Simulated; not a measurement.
# Timings for Li2Mg: PBE, r²SCAN and more

The system is a crystal of composition Li2Mg. A relaxation of cell and atoms at the r²SCAN level (6 atoms, 12×12×12 k mesh) finished in 5.2 min, on 1 thread of a virtual AMD Turin (Zen 5). Every run below took under ten minutes.

Starting cell: 6 atoms, space group R32, edges of 5.927 Å, angles of 53.1°, 20.58 Å³ per atom. Relaxations of cell and atoms, run with an electronic-structure code. Settings: no spin polarisation.
- PBE (plane waves to 420 eV with PAW; 12×12×12 mesh): 1.9 min on 1 thread of an Arm Neoverse V2; relaxed volume 20.66 Å³/atom, no gap
- PBEsol (plane waves to 420 eV with PAW; 7×7×7 mesh): 22 s on 2 threads of an Arm Neoverse N1; relaxed volume 20.45 Å³/atom, no gap
- r²SCAN (plane waves to 500 eV with PAW; 12×12×12 mesh): 5.2 min on 1 thread of a virtual AMD Turin (Zen 5); relaxed volume 20.87 Å³/atom, no gap

No ratio to PBE is drawn for r²SCAN, since the runs differ in hardware and settings.

The r²SCAN run was launched with `dft run input.yaml --threads 1 --pin off --max-ram 3072MiB --backend cpu --events-out ev --progress --plain --runs-dir out`.

Times are wall-clock times, each measured once on a shared host, where other jobs can slow it. The program was a development build of December 2026, and later builds may differ in speed. Results belong to these settings; their convergence is not shown here.
